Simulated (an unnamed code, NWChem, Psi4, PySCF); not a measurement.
# The cost of calculations on NO

NO has 2 atoms, and is taken here with a charge of +1 and with spin multiplicity 3, which need not be its ground state. A run at the CCSD(T)/def2-QZVPP level (114 basis functions) finished in 8.0 s in the unnamed code, on 4 threads of an Arm Neoverse V1.

Neighbour distances: N–O 1.05 Å. Single points, computed with the unnamed code.

| Method | Basis | Energy (hartree) | Correlation energy (hartree) | Wall time | Hardware | Notes |
| --- | --- | --- | --- | --- | --- | --- |
| PBE | cc-pVDZ (28 functions) | −129.14212 | – | 11 s | 1 thread, Intel Xeon at 2.5 GHz | unrestricted |
| r²SCAN | cc-pVDZ (28 functions) | −129.20910 | – | 8.5 s | 1 thread, Intel Xeon at 2.5 GHz | unrestricted |
| HF | cc-pVDZ (28 functions) | −128.67895 | – | 3.7 s | 1 thread, Intel Xeon at 2.5 GHz | unrestricted |
| B3LYP | cc-pVDZ (28 functions) | −129.26327 | – | 3.9 s | 1 thread, Intel Xeon at 2.5 GHz | unrestricted |
| PBE0 | cc-pVDZ (28 functions) | −129.13259 | – | 4.8 s | 1 thread, Intel Xeon at 2.5 GHz | unrestricted |
| ωB97M-V | cc-pVDZ (28 functions) | −129.23359 | – | 12 s | 1 thread, Intel Xeon at 2.5 GHz | unrestricted |
| B2PLYP | cc-pVDZ (28 functions) | −129.16427 | – | 6.1 s | 1 thread, Intel Xeon at 2.5 GHz | 2 frozen orbitals; unrestricted |
| MP2 | 6-31G* (30 functions) | −128.92594 | −0.28484 | 0.18 s | 1 thread, Arm Neoverse V1 | 2 frozen orbitals; restricted open-shell; no search from other starts; also forces |
| RPA@PBE | cc-pVDZ (28 functions) | −129.09760 | −0.45475 | 20 s | 1 thread, Intel Xeon at 2.5 GHz | 2 frozen orbitals; unrestricted |
| SC-NEVPT2(2,4) | def2-SVP (28 functions) | −128.82886 | – | 1.6 s | 1 thread, Arm Neoverse V1 | frozen core; restricted open-shell; also forces |
| CCSD(T) | cc-pVDZ (28 functions) | −128.97378 | −0.29483 | 13 s | 1 thread, Intel Xeon at 2.5 GHz | 2 frozen orbitals; unrestricted |
| CCSD(T) | def2-QZVPP (114 functions) | −129.11973 | −0.38837 | 8.0 s | 4 threads, Arm Neoverse V1 | 2 frozen orbitals; unrestricted |
| CCSDT(Q) | cc-pVDZ (28 functions) | −128.97650 | −0.29755 | 65 s | 1 thread, Intel Xeon at 2.5 GHz | 2 frozen orbitals; unrestricted |
| CCSDTQ | 6-31G (18 functions) | −128.78034 | −0.20249 | 44 s | 1 thread, Arm Neoverse V1 | 2 frozen orbitals; unrestricted |
| full CI | 6-31G (18 functions) | −128.78044 | – | 44 s | 1 thread, Arm Neoverse V1 | 2 frozen orbitals; restricted open-shell |

No ratio to PBE/cc-pVDZ is drawn for the higher levels, because of different hardware or settings or searches for a lower state. ⟨S²⟩ of the unrestricted determinant reaches 2.26, against 2.00 for a pure spin state. CCSDT(Q)/cc-pVDZ lies 2.72 millihartree below CCSD(T)/cc-pVDZ. The T1 diagnostic reaches 0.065, so coupled cluster is less dependable here than usual. A busy host probably lengthened several of these runs.

Another geometry was used too. Neighbour distances: N–O 1.06 Å. Single points, run with Psi4 1.11. Settings: aug-cc-pVTZ (92 functions); unrestricted.

| Method | Energy (hartree) | Correlation energy (hartree) | Hardware | Notes |
| --- | --- | --- | --- | --- |
| BLYP | −129.30719 | – | 1 thread, Intel Xeon 6975P-C (Granite Rapids) | also forces |
| M06-L | −129.30475 | – | 1 thread, Intel Xeon 6975P-C (Granite Rapids) | also forces |
| HF | −128.72384 | – | 1 thread, AMD EPYC 9B14 (Zen 4) | also forces |
| BHLYP | −129.24384 | – | 1 thread, Intel Xeon 6975P-C (Granite Rapids) | also forces |
| DSD-PBEP86 | −129.11680 | – | 1 thread, Intel Xeon Platinum 8375C (Ice Lake) | 2 frozen orbitals; density fitting for correlation |
| MP2 | −129.04753 | −0.32369 | 1 thread, AMD EPYC 9B14 (Zen 4) | 2 frozen orbitals |
| MP3 | −129.05469 | −0.33086 | 1 thread, Intel Xeon Platinum 8259CL (Cascade Lake) | 2 frozen orbitals |
| CCSD(T) | −129.09534 | −0.37150 | 1 thread, AMD EPYC 9B14 (Zen 4) | 2 frozen orbitals |

⟨S²⟩ of the unrestricted determinant reaches 2.23, against 2.00 for a pure spin state. MP2 gives 87 % of the correlation energy of CCSD(T). The T1 diagnostic reaches 0.090, so coupled cluster is less dependable here than usual.

The geometry is the same as just above. Single points, run with PySCF 2.14.0. Settings: unrestricted.

| Method | Basis | Energy (hartree) | Correlation energy (hartree) | Hardware | Notes |
| --- | --- | --- | --- | --- | --- |
| PBE | aug-cc-pVTZ (92 functions) | −129.18495 | – | 1 thread, Arm Neoverse V2 |  |
| r²SCAN | aug-cc-pVTZ (92 functions) | −129.25403 | – | 1 thread, Arm Neoverse V2 |  |
| PBE0 | aug-cc-pVTZ (92 functions) | −129.17450 | – | 1 thread, Arm Neoverse V2 |  |
| B2PLYP | aug-cc-pVTZ (92 functions) | −129.23039 | – | 1 thread, Arm Neoverse V2 | 2 frozen orbitals |
| MP2 | STO-6G (10 functions) | −128.26964 | −0.08604 | 1 thread, Arm Neoverse V1 | 2 frozen orbitals |
| CISD | STO-6G (10 functions) | −128.30026 | −0.11666 | 1 thread, Arm Neoverse V1 | 2 frozen orbitals |
| CCSD(T) | aug-cc-pVTZ (92 functions) | −129.09534 | −0.37150 | 1 thread, Arm Neoverse V2 | 2 frozen orbitals |
| CCSDT | STO-6G (10 functions) | −128.30793 | −0.12433 | 1 thread, Arm Neoverse V1 | 2 frozen orbitals |

⟨S²⟩ of the unrestricted determinant reaches 2.23, against 2.00 for a pure spin state. The T1 diagnostic reaches 0.064, so coupled cluster is less dependable here than usual.

The geometry is the same as just above. Single points, computed with NWChem 7.3.0. Settings: aug-cc-pVTZ (92 functions); unrestricted.

| Method | Energy (hartree) | Correlation energy (hartree) | Hardware | Notes |
| --- | --- | --- | --- | --- |
| PBE | −129.18495 | – | 1 thread, Intel Xeon Platinum 8559C (Emerald Rapids) |  |
| r²SCAN | −129.25402 | – | 1 thread, Intel Xeon Platinum 8559C (Emerald Rapids) |  |
| HF | −128.72384 | – | 1 thread, Intel Xeon Platinum 8375C (Ice Lake) |  |
| B3LYP | −129.30729 | – | 1 thread, Intel Xeon Platinum 8559C (Emerald Rapids) |  |
| B2PLYP | −129.23039 | – | 1 thread, AMD EPYC 9R14 (Zen 4) | 2 frozen orbitals |
| MP2 | −129.04753 | −0.32369 | 1 thread, Intel Xeon Platinum 8375C (Ice Lake) | 2 frozen orbitals |

⟨S²⟩ of the unrestricted determinant reaches 2.23, against 2.00 for a pure spin state.

The CCSD(T)/def2-QZVPP run was launched with `dft run in.yaml --threads 4 --pin off --events-out ev --progress --plain --max-ram 9574MiB`.

Each time is the wall time of a single run on a host shared with other jobs, which makes it rough. The unnamed code was a development build of December 2026, and later builds may differ in speed. Unless noted, its times include a search for a lower state from other starts. Results belong to these settings; their convergence is not shown here.
